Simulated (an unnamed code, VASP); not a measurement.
# RbSnAs: PBEsol and r²SCAN

The system is a crystal of composition RbSnAs. A relaxation of cell and atoms at the r²SCAN+rVV10 level (6 atoms, 6×6×2 k mesh) needed 30 s in the unnamed code, on 2 threads of an AMD EPYC 7R13 (Zen 3).

Starting cell: 6 atoms, space group P6_3/mmc, edges of 4.745, 4.745 and 10.735 Å, angles of 90°, 90° and 120°, 34.88 Å³ per atom. Relaxation of cell and atoms, computed with the unnamed code. Settings: plane waves to 500 eV with PAW; a 6×6×2 k mesh; no spin polarisation. r²SCAN+rVV10 took 30 s on 2 threads of an AMD EPYC 7R13 (Zen 3). Result: relaxed volume 35.04 Å³/atom, no gap.

The cell is the same as at the start above. Single point with forces and stress, computed with VASP 6.6.1. Settings: plane waves to 500 eV with PAW (As, Rb_sv, Sn_d); a 6×6×2 k mesh; no spin polarisation; PBEsol. Result: no gap, pressure 0.0 GPa.

The r²SCAN+rVV10 run was launched with `dft run input.yaml --threads 2 --pin off --max-ram 20275MiB --backend cpu --events-out ev --progress --plain --runs-dir out`.

Each time is the wall time of a single run on a shared host, where other jobs can slow it. The unnamed code was a development build of December 2026, and later builds may differ in speed. The results hold for the settings shown, and need not be converged.
